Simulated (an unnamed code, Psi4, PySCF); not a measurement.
# How long does CCSD(T) take for C4H2N2?

C4H2N2 (SMILES N#CC=CC#N) has 8 atoms, and is taken here as neutral and with spin multiplicity 1. A run at the CCSD(T)/def2-TZVPP level (214 basis functions) needed 85 s in the unnamed code, on 4 threads of an Arm Neoverse V1. Every run below took under five minutes.

Neighbour distances: C–N 1.15 Å, C–C 1.34 to 1.42 Å, C–H 1.08 Å. Single points, computed with the unnamed code. Each one ran with 4 threads of an Arm Neoverse V1.

| Method | Basis | Energy (hartree) | Correlation energy (hartree) | HOMO–LUMO gap (eV) | Wall time | Notes |
| --- | --- | --- | --- | --- | --- | --- |
| LDA | def2-TZVPP (214 functions) | −260.87205 | – | 3.77 | 0.85 s |  |
| BLYP-D4 | def2-TZVPP (214 functions) | −263.12125 | – | 3.78 | 1.5 s |  |
| B97M-V | def2-TZVPP (214 functions) | −263.16013 | – | 4.17 | 7.0 s |  |
| r²SCAN-D4 | def2-TZVPP (214 functions) | −263.01863 | – | 4.09 | 3.4 s | also forces |
| HSE06-D4 | def2-TZVPP (214 functions) | −262.84249 | – | 4.99 | 2.2 s |  |
| PBE0-D4 | def2-TZVPP (214 functions) | −262.85628 | – | 5.76 | 2.0 s |  |
| ωB97X-V | def2-TZVPP (214 functions) | −263.08305 | – | 10.10 | 5.0 s |  |
| PBE-QIDH | def2-TZVPP (214 functions) | −262.80545 | – | – | 4.5 s | 6 frozen orbitals |
| MP2 | def2-QZVPP (402 functions) | −262.63875 | −1.03926 | – | 18 s | 6 frozen orbitals |
| RPA@PBE | def2-TZVPP (214 functions) | −263.03738 | −1.50551 | – | 3.5 s | 6 frozen orbitals |
| CCSD(T) | def2-TZVPP (214 functions) | −262.62744 | −1.03809 | – | 85 s | 6 frozen orbitals |

At the same numerical settings on the same kind of machine, PBE-QIDH/def2-TZVPP took about 3.1 times as long as BLYP-D4/def2-TZVPP, RPA@PBE/def2-TZVPP about 2.4 times and CCSD(T)/def2-TZVPP about 58 times. No ratio to BLYP-D4/def2-TZVPP is drawn for r²SCAN-D4/def2-TZVPP or MP2/def2-QZVPP, since the runs differ in settings.

Neighbour distances: C–N 1.15 Å, C–C 1.34 to 1.42 Å, C–H 1.08 Å. Single points, run with Psi4 1.11. Settings: 6-31G* (88 functions).

| Method | Energy (hartree) | Correlation energy (hartree) | HOMO–LUMO gap (eV) | Hardware | Notes |
| --- | --- | --- | --- | --- | --- |
| PBE | −262.74381 | – | 3.84 | 1 thread, AMD EPYC 9R45 (Zen 5) |  |
| r²SCAN | −262.90801 | – | 4.13 | 1 thread, AMD EPYC 9R45 (Zen 5) | also forces |
| HF | −261.49228 | – | 11.99 | 1 thread, Intel Xeon Platinum 8259CL (Cascade Lake) |  |
| ωB97M-V | −262.98035 | – | 10.06 | 1 thread, Intel Xeon Platinum 8259CL (Cascade Lake) |  |
| B2PLYP | −262.80676 | – | – | 1 thread, Intel Xeon Platinum 8259CL (Cascade Lake) | 6 frozen orbitals; density fitting for correlation |
| MP2 | −262.28941 | −0.79713 | – | 1 thread, Intel Xeon Platinum 8259CL (Cascade Lake) | 6 frozen orbitals |
| MP3 | −262.29567 | −0.80339 | – | 1 thread, AMD EPYC 9R45 (Zen 5) | 6 frozen orbitals |
| CCSD | −262.31100 | −0.81872 | – | 1 thread, Intel Xeon Platinum 8259CL (Cascade Lake) | 6 frozen orbitals |

MP2 gives 97 % of the correlation energy of CCSD.

Neighbour distances at the start: C–N 1.17 Å, C–C 1.36 to 1.42 Å, C–H 1.10 Å. Geometry optimisations, run with the unnamed code.

| Method | Basis | Energy (hartree) | Dipole (D) | Wall time | Hardware | Notes |
| --- | --- | --- | --- | --- | --- | --- |
| PBE-D4 | def2-SVP (94 functions) | −262.56329 | 4.88 | 2.7 s | 4 threads, Arm Neoverse V2 |  |
| r²SCAN-D4 | def2-TZVPP (214 functions) | −263.01748 | 5.35 | 12 s | 4 threads, AMD EPYC 9R45 (Zen 5) |  |
| B3LYP-D4 | def2-TZVPP (214 functions) | −263.18271 | 5.36 | 10 s | 4 threads, AMD EPYC 9R45 (Zen 5) |  |
| B2PLYP | def2-TZVPP (214 functions) | −262.96596 | – | 2.5 min | 4 threads, Arm Neoverse N1 | 6 frozen orbitals |

No ratio to PBE-D4/def2-SVP is drawn for r²SCAN-D4/def2-TZVPP, B3LYP-D4/def2-TZVPP or B2PLYP/def2-TZVPP, since the runs differ in hardware and settings.

Neighbour distances: C–N 1.15 Å, C–C 1.34 to 1.42 Å, C–H 1.08 Å. Single points, computed with PySCF 2.14.0. Each one ran with 1 thread of an Intel Xeon at 2.5 GHz (Skylake/Cascade Lake).

| Method | Basis | Energy (hartree) | HOMO–LUMO gap (eV) | Notes |
| --- | --- | --- | --- | --- |
| SVWN5 | 6-311+G** (144 functions) | −260.85240 | 3.79 | also forces |
| HF | def2-SVP (94 functions) | −261.28671 | 11.95 | also forces |
| PBE0 | def2-SVP (94 functions) | −262.55676 | 5.81 | also forces |
| B2PLYP | pcseg-1 (94 functions) | −262.76195 | – | 6 frozen orbitals |

The CCSD(T)/def2-TZVPP run was launched with `dft run in.yaml --threads 4 --pin off --events-out ev --progress --plain --max-ram 10444MiB`.

Each time is the wall time of a single run on a host shared with other jobs, which makes it rough. The unnamed code was a development build of December 2026, and later builds may differ in speed. Unless noted, its times include a search for a lower state from other starts. Results belong to these settings; their convergence is not shown here.
